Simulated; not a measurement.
# Al3Cl at 4 levels of theory: results, times and hardware

Al3Cl has 4 atoms, and is taken here with a charge of +1 and with spin multiplicity 2. A run at the CCSD(T)/def2-TZVPP level (168 basis functions) took 27 s, on 4 threads of an Arm Neoverse V2, building on an earlier run. Every run below took under a minute.

Neighbour distances: Al–Cl 2.12 Å, Al–Al 2.42 to 2.56 Å. Single points, computed with an electronic-structure code. Settings: unrestricted; no search from other starts; started from an earlier run. Each run used 4 threads of an Arm Neoverse V2.

| Method | Basis | Energy (hartree) | Correlation energy (hartree) | Wall time | Notes |
| --- | --- | --- | --- | --- | --- |
| PBE-D4 | def2-TZVP (148 functions) | −1186.71568 | – | 1.8 s |  |
| r²SCAN-D4 | def2-TZVP (148 functions) | −1187.18144 | – | 4.9 s |  |
| PBE0-D4 | def2-TZVP (148 functions) | −1186.80756 | – | 2.6 s |  |
| CCSD(T) | def2-TZVPP (168 functions) | −1185.48833 | −0.41580 | 27 s | 20 frozen orbitals |

No ratio to PBE-D4/def2-TZVP is drawn for r²SCAN-D4/def2-TZVP, PBE0-D4/def2-TZVP or CCSD(T)/def2-TZVPP, because of different settings or a start from an earlier run. ⟨S²⟩ of the unrestricted determinant reaches 1.30, against 0.75 for a pure spin state. The T1 diagnostic reaches 0.074, so coupled cluster is less dependable here than usual.

The CCSD(T)/def2-TZVPP run was launched with `dft run in.yaml --threads 4 --pin off --events-out ev --progress --plain --max-ram 3916MiB`.

Times are wall-clock times, each measured once on a host shared with other jobs, which makes it rough. The program was a development build of December 2026, and later builds may differ in speed. The results hold for the settings shown, and need not be converged.
